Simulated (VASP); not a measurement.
# Nb3GeP3S: results and run times by method

The system is a crystal of composition Nb3GeP3S. A run at the r²SCAN level (8 atoms, 6×6×6 k mesh) needed 12 min in VASP, with 1 MPI rank on an AMD EPYC (Zen 5).

Cell: 8 atoms, space group R3, edges of 4.998 Å, angles of 87.9°, 15.57 Å³ per atom. Single points with forces and stress, run with VASP 6.6.1. Settings: a 6×6×6 k mesh; no spin polarisation.

| Method | Basis | Gap (eV) | Pressure (GPa) | Largest force (eV/Å) | Wall time | Hardware |
| --- | --- | --- | --- | --- | --- | --- |
| PBE | PAW (Ge_d, Nb_sv, P, S), 500 eV | none | −0.3 | 0.011 | 2.4 min | 1 MPI rank, Intel Xeon |
| r²SCAN | PAW (Ge_d, Nb_sv, P, S), 550 eV | none | −1.1 | 0.203 | 12 min | 1 MPI rank, AMD EPYC (Zen 5) |

No cost ratio is given, since the runs differ in hardware and settings. The time of r²SCAN includes a first step with PBE, which took 3.1 min.

Each step of the r²SCAN run was launched with `mpirun -np 1 vasp_std > vasp.out`.

Times are wall-clock times, each measured once on a host shared with other jobs, which makes it rough. Results belong to these settings; their convergence is not shown here.
